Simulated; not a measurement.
# What PBE and MP2 cost for Ca4Se4

Ca4Se4 has 8 atoms, and is taken here as neutral and with spin multiplicity 1. A run at the MP2/def2-SVP level (224 basis functions) finished in 6.0 s, on 4 threads of an AMD EPYC 9R45 (Zen 5), building on an earlier run. Every run below took under a minute.

Neighbour distances: Ca–Se 2.56 to 3.06 Å, Ca–Ca 3.65 to 3.79 Å. Single points, computed with an electronic-structure code. Settings: no search from other starts; started from an earlier run. Each run used 4 threads of an AMD EPYC 9R45 (Zen 5).
- PBE-D4 (def2-TZVP, 336 functions; also forces): 5.5 s; energy −12314.73835 hartree, HOMO–LUMO gap 1.24 eV, dipole 14.55 D
- r²SCAN-D4 (def2-TZVP, 336 functions): 8.5 s; energy −12316.88476 hartree, HOMO–LUMO gap 1.78 eV
- PBE0-D4 (def2-TZVP, 336 functions): 12 s; energy −12315.22805 hartree, HOMO–LUMO gap 2.57 eV
- B2PLYP (def2-TZVP, 336 functions; 56 frozen orbitals): 18 s; energy −12314.93170 hartree
- MP2 (def2-SVP, 224 functions; 56 frozen orbitals): 6.0 s; energy −12306.80973 hartree, correlation energy −1.41829 hartree

No ratio to PBE-D4/def2-TZVP is drawn for the higher levels, since the runs differ in settings.

The MP2/def2-SVP run was launched with `dft run in.yaml --threads 4 --pin off --events-out ev --progress --plain --max-ram 4787MiB`.

Times are wall-clock times, each measured once on a shared host, where other jobs can slow it. The times of the program are those of a development build of December 2026. The results hold for the settings shown, and need not be converged.
